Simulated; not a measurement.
# The cost of calculations on Mg2H4

Mg2H4 has 6 atoms, and is taken here with a charge of +1 and with spin multiplicity 2. A run at the CCSD(T)/def2-TZVPP level (120 basis functions) finished in 30 s, on 4 threads of an Arm Neoverse V1, building on an earlier run. Every run below took under a minute.

Neighbour distances: Mg–Mg 2.79 Å, Mg–H 1.70 to 1.88 Å. Single points, run with an electronic-structure code. Settings: unrestricted. Each run used 4 threads of an Arm Neoverse V1.
- PBE-D4 (def2-TZVP, 88 functions; no search from other starts; started from an earlier run): 1.0 s; energy −401.92566 hartree
- r²SCAN-D4 (def2-TZVP, 88 functions; no search from other starts; started from an earlier run): 2.1 s; energy −402.12827 hartree
- PBE0-D4 (def2-TZVP, 88 functions): 1.6 s; energy −401.95677 hartree
- CCSD(T) (def2-TZVPP, 120 functions; 2 frozen orbitals; no search from other starts; started from an earlier run): 30 s; energy −401.63146 hartree, correlation energy −0.45642 hartree

No ratio to PBE-D4/def2-TZVP is drawn for r²SCAN-D4/def2-TZVP, PBE0-D4/def2-TZVP or CCSD(T)/def2-TZVPP, because of different settings or a start from an earlier run. The T1 diagnostic reaches 0.047, so coupled cluster is less dependable here than usual.

The CCSD(T)/def2-TZVPP run was launched with `dft run in.yaml --threads 4 --pin off --events-out ev --progress --plain --max-ram 3916MiB`.

Each time is the wall time of a single run on a shared host, where other jobs can slow it. The program was a development build of December 2026, and later builds may differ in speed. Unless noted, its times include a search for a lower state from other starts. Results belong to these settings; their convergence is not shown here.
